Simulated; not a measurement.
# How long does CCSDT(Q) take for CHFGa?

CHFGa has 4 atoms, and is taken here as neutral and with spin multiplicity 4, which need not be its ground state. A run at the CCSDT(Q)/cc-pVDZ level (60 basis functions) took 79 s, on 1 thread of an Arm Neoverse V1.

Neighbour distances: Ga–F 1.75 Å, Ga–C 1.93 Å, Ga–H 1.55 Å. Single points, run with an electronic-structure code. Settings: unrestricted.

| Method | Basis | Energy (hartree) | Correlation energy (hartree) | Dipole (D) | Wall time | Hardware | Notes |
| --- | --- | --- | --- | --- | --- | --- | --- |
| PBE | cc-pVDZ (60 functions) | −2062.76048 | – | – | 2.3 s | 1 thread, Arm Neoverse V1 |  |
| revPBE | cc-pVDZ (60 functions) | −2063.01913 | – | – | 2.2 s | 1 thread, Arm Neoverse V1 |  |
| r²SCAN | cc-pVDZ (60 functions) | −2063.13689 | – | 1.87 | 7.0 s | 1 thread, Arm Neoverse V1 | also forces |
| HF | cc-pVDZ (60 functions) | −2061.01458 | – | – | 0.96 s | 1 thread, Arm Neoverse V1 |  |
| B3LYP | cc-pVDZ (60 functions) | −2063.25092 | – | – | 3.0 s | 1 thread, Arm Neoverse V1 |  |
| PBE0 | cc-pVDZ (60 functions) | −2062.80931 | – | 1.95 | 3.6 s | 1 thread, Arm Neoverse V1 | also forces |
| ωB97M-V | cc-pVDZ (60 functions) | −2063.05989 | – | 1.95 | 15 s | 1 thread, Arm Neoverse V1 | also forces |
| PBE-QIDH | cc-pVDZ (60 functions) | −2062.36839 | – | – | 3.6 s | 1 thread, Arm Neoverse V1 | 16 frozen orbitals |
| MP2 | cc-pVDZ (60 functions) | −2061.33842 | −0.32383 | – | 1.1 s | 1 thread, Arm Neoverse V1 | 11 frozen orbitals |
| RPA@PBE | cc-pVDZ (60 functions) | −2061.48518 | −0.52308 | – | 3.5 s | 1 thread, Arm Neoverse V1 | 16 frozen orbitals |
| CCSD | cc-pVDZ (60 functions) | −2061.34541 | −0.33083 | – | 2.1 s | 1 thread, Arm Neoverse V1 | 16 frozen orbitals |
| CCSD(T) | cc-pVDZ (60 functions) | −2061.35170 | −0.33712 | – | 9.5 s | 1 thread, Arm Neoverse V1 | 16 frozen orbitals; also forces |
| CCSD(T) | cc-pVTZ (117 functions) | −2061.56496 | −0.43460 | – | 6.5 s | 1 × NVIDIA H100 + 2 threads, AMD EPYC 7R13 (Zen 3) | 16 frozen orbitals; also forces |
| CCSDT(Q) | cc-pVDZ (60 functions) | −2061.35341 | −0.33882 | – | 79 s | 1 thread, Arm Neoverse V1 | 16 frozen orbitals |

No ratio to PBE/cc-pVDZ is drawn for the higher levels, because of different hardware or settings or searches for a lower state. CCSDT(Q)/cc-pVDZ lies 1.71 millihartree below CCSD(T)/cc-pVDZ.

The CCSDT(Q)/cc-pVDZ run was launched with `dft run in.yaml --threads 1 --pin off --events-out ev --progress --plain --max-ram 2393MiB`.

Times are wall-clock times, each measured once on a shared host, where other jobs can slow it. Other jobs may have used the GPU too. The program was a development build of December 2026, and later builds may differ in speed. Unless noted, its times include a search for a lower state from other starts. The results hold for the settings shown, and need not be converged.
